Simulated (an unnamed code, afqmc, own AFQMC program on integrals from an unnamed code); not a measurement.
# What PBE and CCSDT(Q) cost for SiNH

SiNH has 3 atoms, and is taken here as neutral and with spin multiplicity 3, which need not be its ground state. A run at the CCSDT(Q)/cc-pVTZ level (78 basis functions) finished in 17 s in the unnamed code, on one NVIDIA H100 GPU and 2 threads of an AMD EPYC 7R13 (Zen 3).

Neighbour distances: N–H 1.02 Å. No bond of normal length joins Si and NH, which come within 2.33 Å. The geometry need not be a minimum. Single points, computed with the unnamed code.

| Method | Basis | Energy (hartree) | Correlation energy (hartree) | Dipole (D) | Wall time | Hardware | Notes |
| --- | --- | --- | --- | --- | --- | --- | --- |
| PBE | cc-pVTZ (78 functions) | −344.46857 | – | – | 10 s | 1 thread, AMD EPYC 7R13 (Zen 3) | unrestricted |
| r²SCAN | cc-pVTZ (78 functions) | −344.62084 | – | 1.62 | 39 s | 1 thread, AMD EPYC 7R13 (Zen 3) | unrestricted; also forces |
| HF | cc-pVTZ (78 functions) | −343.84094 | – | – | 4.8 s | 1 thread, AMD EPYC 7R13 (Zen 3) | unrestricted |
| B3LYP | cc-pVTZ (78 functions) | −344.70170 | – | – | 6.0 s | 1 thread, AMD EPYC 7R13 (Zen 3) | unrestricted |
| BHLYP | cc-pVTZ (78 functions) | −344.64820 | – | – | 7.0 s | 1 thread, AMD EPYC 7R13 (Zen 3) | unrestricted |
| ωB97M-V | cc-pVTZ (78 functions) | −344.63436 | – | 2.22 | 21 s | 1 thread, AMD EPYC 7R13 (Zen 3) | unrestricted; also forces |
| B2PLYP | cc-pVTZ (78 functions) | −344.51474 | – | – | 13 s | 1 thread, AMD EPYC 7R13 (Zen 3) | 6 frozen orbitals; unrestricted |
| RPA@PBE | cc-pVTZ (78 functions) | −344.27857 | −0.47544 | – | 11 s | 1 thread, AMD EPYC 7R13 (Zen 3) | 6 frozen orbitals; unrestricted |
| MRCISD+Q(4,4) | cc-pVTZ (78 functions) | −344.12270 | – | – | 4.8 s | 1 × NVIDIA H100 + 2 threads, AMD EPYC 7R13 (Zen 3) | frozen core; restricted open-shell |
| CCSD(T) | cc-pVTZ (78 functions) | −344.12496 | −0.30349 | – | 54 s | 1 thread, AMD EPYC 7R13 (Zen 3) | 6 frozen orbitals; restricted open-shell; also forces |
| CCSDT(Q) | cc-pVTZ (78 functions) | −344.12942 | −0.30795 | – | 17 s | 1 × NVIDIA H100 + 2 threads, AMD EPYC 7R13 (Zen 3) | 6 frozen orbitals; restricted open-shell |
| CCSDTQ | 6-31G (24 functions) | −343.91138 | −0.15920 | – | 51 s | 1 × NVIDIA H100 + 2 threads, AMD EPYC 7R13 (Zen 3) | 6 frozen orbitals; restricted open-shell |
| full CI | 6-31G (24 functions) | −343.91144 | – | – | 17 s | 1 × NVIDIA H100 + 2 threads, AMD EPYC 7R13 (Zen 3) | 6 frozen orbitals; restricted open-shell |

No ratio to PBE/cc-pVTZ is drawn for the higher levels, because of different hardware or settings or searches for a lower state. ⟨S²⟩ of the unrestricted determinant reaches 2.70, against 2.00 for a pure spin state. CCSDT(Q)/cc-pVTZ lies 4.46 millihartree below CCSD(T)/cc-pVTZ. The T1 diagnostic reaches 0.068, so coupled cluster is less dependable here than usual.

Another geometry was used too. Neighbour distances: Si–N 1.55 Å, N–H 1.00 Å. Single points, run with the unnamed code. Settings: def2-QZVPP (157 functions); unrestricted. Hardware for each run: one NVIDIA H100 GPU and 2 threads of an AMD EPYC 7R13 (Zen 3).

| Method | Energy (hartree) | Correlation energy (hartree) | Wall time | Notes |
| --- | --- | --- | --- | --- |
| PBE | −344.50089 | – | 6.5 s |  |
| r²SCAN | −344.65744 | – | 17 s |  |
| PBE0 | −344.52897 | – | 5.5 s |  |
| B2PLYP | −344.55718 | – | 4.4 s | 6 frozen orbitals |
| CCSD(T) | −344.17491 | −0.29566 | 16 s | 6 frozen orbitals |

No ratio to PBE is drawn for the higher levels, because of searches for a lower state.

Another geometry was used too. Neighbour distances: Si–N 1.70 Å, N–H 1.02 Å. The geometry need not be a minimum. Single points, computed with afqmc (an in-house AFQMC program). Settings: unrestricted; 10 correlated electrons; integrals made beforehand.

| Method | Basis | Energy (hartree) | Hardware | Notes |
| --- | --- | --- | --- | --- |
| AFQMC/HF | cc-pVDZ (37 functions) | −344.08965 | 1 thread, Arm Neoverse V2 | phaseless, with the HF trial state; statistical error 2.49 millihartree |
| AFQMC/HF | aug-cc-pVDZ (59 functions) | −344.11302 | 1 × NVIDIA H100 + 2 threads, AMD EPYC 7R13 (Zen 3) | phaseless, with the HF trial state; statistical error 0.92 millihartree |

The CCSDT(Q)/cc-pVTZ run was launched with `dft run in.yaml --threads 2 --pin off --events-out ev --progress --plain --max-ram 16896MiB --backend cuda --devices 0, --max-vram 18GiB`.

Each time is the wall time of a single run on a shared host, where other jobs can slow it. Other jobs may have used the GPU too. The times of the unnamed code are those of a development build of December 2026. Unless noted, its times include a search for a lower state from other starts. Results belong to these settings; their convergence is not shown here.
